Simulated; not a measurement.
# C4H9GeNSi at 2 levels of theory: results, times and hardware

C4H9GeNSi (SMILES N#CC1CC1[SiH2][GeH3]) has 16 atoms, and is taken here as neutral and with spin multiplicity 1. A run at the r²SCAN-D4/def2-SVP level (165 basis functions) took 2.7 s, on 4 threads of an Arm Neoverse V2.

Neighbour distances include: Ge–Si 2.34 Å, Si–C 1.89 Å, C–N 1.15 Å, C–C 1.42 to 1.52 Å. Single points, computed with an electronic-structure code. Hardware for each run: 4 threads of an Arm Neoverse V2.
- r²SCAN-D4 (def2-SVP, 165 functions; no search from other starts): 2.7 s; energy −2578.36914 hartree
- HF (STO-3G, 61 functions): 0.26 s; energy −2545.95652 hartree

No ratio is drawn from the two times, since the runs differ in settings.

The r²SCAN-D4/def2-SVP run was launched with `dft run input.yaml --threads 4 --pin off --max-ram 7830MiB --events-out events.jsonl --progress --plain --runs-dir runs`.

Each time is the wall time of a single run on a host shared with other jobs, which makes it rough. The times of the program are those of a development build of December 2026. Unless noted, its times include a search for a lower state from other starts. Results belong to these settings; their convergence is not shown here.
